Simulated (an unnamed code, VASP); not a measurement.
# What r²SCAN cost for TlAlS3

The system is a crystal of composition TlAlS3. A relaxation of cell and atoms at the r²SCAN+rVV10 level (10 atoms, 4×4×4 k mesh) took 2.5 h in VASP, with 1 MPI rank on an Intel Xeon (Emerald Rapids).

Starting cell: 10 atoms, space group R-3, edges of 6.859 Å, angles of 55.2°, 20.25 Å³ per atom. Relaxation of cell and atoms, computed with VASP 6.6.1. Settings: plane waves to 550 eV with PAW (Al, S, Tl_d); a 4×4×4 k mesh; no spin polarisation. r²SCAN+rVV10 took 2.5 h with 1 MPI rank on an Intel Xeon (Emerald Rapids). Result: relaxed volume 20.36 Å³/atom, gap 0.81 eV.

The time of r²SCAN+rVV10 includes a first relaxation with PBE, which took 20 min.

Starting cell: 10 atoms, space group R-3, edges of 7.624 Å, angles of 53°, 26.22 Å³ per atom. Relaxation of cell and atoms, run with the unnamed code. Further output: fields on a grid. Settings: plane waves to 420 eV with PAW; a 4×4×4 k mesh; no spin polarisation; PBEsol. Result: relaxed volume 20.25 Å³/atom, gap 0.37 eV.

Each step of the r²SCAN+rVV10 run was launched with `mpirun -np 1 vasp_std > vasp.out`.

Times are wall-clock times, each measured once on a host shared with other jobs, which makes it rough. The unnamed code was a development build of December 2026. Gaps are read on the k mesh, which can miss the band edges. Results belong to these settings; their convergence is not shown here.
